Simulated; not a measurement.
# What PBE and CCSD(T) cost for C2H7BO2

C2H7BO2 has 12 atoms, and is taken here as neutral and with spin multiplicity 1. A run at the CCSD(T)/def2-TZVPP level (253 basis functions) needed 2.5 min, on 4 threads of an Arm Neoverse V2. Every run below took under five minutes.

Neighbour distances include: C–O 1.47 Å, B–O 1.39 to 1.79 Å, B–C 1.53 to 1.57 Å, O–H 0.96 to 0.97 Å. The geometry need not be a minimum. Single points, run with an electronic-structure code. Each one ran with 4 threads of an Arm Neoverse V2.

| Method | Basis | Energy (hartree) | Correlation energy (hartree) | HOMO–LUMO gap (eV) | Wall time | Notes |
| --- | --- | --- | --- | --- | --- | --- |
| LDA | def2-TZVPP (253 functions) | −253.72069 | – | – | 0.95 s |  |
| PBE-D4 | def2-TZVPP (253 functions) | −255.52887 | – | – | 1.8 s |  |
| B97M-V | def2-TZVPP (253 functions) | −255.80225 | – | – | 7.5 s |  |
| r²SCAN-D4 | def2-TZVPP (253 functions) | −255.69561 | – | – | 3.5 s |  |
| HF | STO-3G (32 functions) | −250.94031 | – | – | 0.10 s |  |
| B3LYP-D4 | def2-TZVPP (253 functions) | −255.85525 | – | – | 2.2 s |  |
| PBE0-D4 | def2-TZVPP (253 functions) | −255.54532 | – | 6.97 | 2.2 s |  |
| ωB97M-V | def2-TZVPP (253 functions) | −255.73066 | – | – | 7.0 s |  |
| B2PLYP | def2-TZVPP (253 functions) | −255.63339 | – | – | 4.5 s | 5 frozen orbitals |
| MP2 | def2-QZVPP (495 functions) | −255.34488 | −1.01352 | – | 20 s | 5 frozen orbitals |
| RPA@PBE | def2-TZVPP (253 functions) | −255.78067 | −1.51302 | – | 5.5 s | 5 frozen orbitals |
| CCSD(T) | def2-TZVPP (253 functions) | −255.33505 | −1.01542 | – | 2.5 min | 5 frozen orbitals |

At the same numerical settings on the same kind of machine, B2PLYP/def2-TZVPP took about 2.6 times as long as PBE-D4/def2-TZVPP, RPA@PBE/def2-TZVPP about 3.1 times and CCSD(T)/def2-TZVPP about 86 times. No ratio to PBE-D4/def2-TZVPP is drawn for MP2/def2-QZVPP, since the runs differ in settings.

The CCSD(T)/def2-TZVPP run was launched with `dft run in.yaml --threads 4 --pin off --events-out ev --progress --plain --max-ram 9574MiB`.

Each time is the wall time of a single run on a host shared with other jobs, which makes it rough. The program was a development build of December 2026, and later builds may differ in speed. Unless noted, its times include a search for a lower state from other starts. The results hold for the settings shown, and need not be converged.
